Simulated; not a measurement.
# What PBE and r²SCAN cost for Li3SBr

The system is a crystal of composition Li3SBr. A run at the r²SCAN level (10 atoms, 4×4×6 k mesh) finished in 10 s, on 1 thread of an Intel Xeon 6975P-C (Granite Rapids). Every run below took under five minutes.

Cell: 10 atoms, space group P4/mbm, edges of 6.445, 6.445 and 4.634 Å, angles of 90°, 19.25 Å³ per atom. Single points with forces and stress, run with an electronic-structure code. Settings: a 4×4×6 k mesh; no spin polarisation. Each run used 1 thread of an Intel Xeon 6975P-C (Granite Rapids).
- PBE (plane waves to 420 eV with PAW; also bands on a path, DOS, Bader charges, populations and fields on a grid): 75 s; gap 3.49 eV, pressure 0.0 GPa, largest force 0.003 eV/Å
- r²SCAN (plane waves to 500 eV with PAW): 10 s; gap 4.07 eV, pressure −0.3 GPa, largest force 0.014 eV/Å

No ratio is drawn from the two times, since the runs differ in settings.

The r²SCAN run was launched with `dft run input.yaml --threads 1 --pin off --max-ram 2560MiB --backend cpu --events-out ev --progress --plain --runs-dir out`.

Each time is the wall time of a single run on a shared host, where other jobs can slow it. The program was a development build of December 2026, and later builds may differ in speed. Gaps are read on the k mesh, which can miss the band edges. The results hold for the settings shown, and need not be converged.
